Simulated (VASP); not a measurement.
# NaSe: results and run times by method

The system is a crystal of composition NaSe. A relaxation of cell and atoms at the r²SCAN level (2 atoms, 7×7×5 k mesh) took 5.0 min in VASP, with 1 MPI rank on an Intel Xeon Platinum 8375C (Ice Lake).

Starting cell: 2 atoms, space group P4/mmm, edges of 3.410, 3.410 and 4.604 Å, angles of 90°, 26.76 Å³ per atom. Relaxations of cell and atoms, run with VASP 6.6.1. Settings: no spin polarisation.
- LDA (plane waves to 500 eV with PAW (Na_pv, Se); 7×7×6 mesh): 76 s with 1 MPI rank on an AMD EPYC 7R13 (Zen 3); relaxed volume 20.15 Å³/atom, no gap
- r²SCAN (plane waves to 600 eV with PAW (Na_pv, Se); 7×7×5 mesh): 5.0 min with 1 MPI rank on an Intel Xeon Platinum 8375C (Ice Lake); relaxed volume 21.39 Å³/atom, no gap

No ratio is drawn from the two times, since the runs differ in hardware and settings. The time of r²SCAN includes a first step with PBE, which took 12 s. A busy host probably lengthened the runs of LDA and r²SCAN.

Each step of the r²SCAN run was launched with `mpirun -np 1 vasp_std > vasp.out`.

Each time is the wall time of a single run on a host shared with other jobs, which makes it rough. The results hold for the settings shown, and need not be converged.
